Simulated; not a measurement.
# In4O6 at 2 levels of theory: results, times and hardware

In4O6 has 10 atoms, and is taken here with a charge of +1 and with spin multiplicity 2. A run at the PBE0-D4/def2-TZVP level (386 basis functions) needed 24 s, on 4 threads of an AMD EPYC 9R45 (Zen 5). Every run below took under a minute.

Neighbour distances: In–In 3.39 to 3.55 Å, In–O 2.02 to 2.57 Å, O–O 1.47 to 1.48 Å. Single points, run with an electronic-structure code. Settings: def2-TZVP (386 functions); unrestricted; no search from other starts; core potential. Each one ran with 4 threads of an AMD EPYC 9R45 (Zen 5).

| Method | Energy (hartree) | Wall time | Notes |
| --- | --- | --- | --- |
| PBE-D4 | −1211.35615 | 7.5 s | started from an earlier run |
| PBE0-D4 | −1211.25098 | 24 s |  |

No ratio is drawn from the two times, since the runs differ in settings.

The PBE0-D4 run was launched with `dft run in.yaml --threads 4 --pin off --events-out ev --progress --plain --max-ram 6963MiB`.

Each time is the wall time of a single run on a host shared with other jobs, which makes it rough. The times of the program are those of a development build of December 2026. The results hold for the settings shown, and need not be converged.
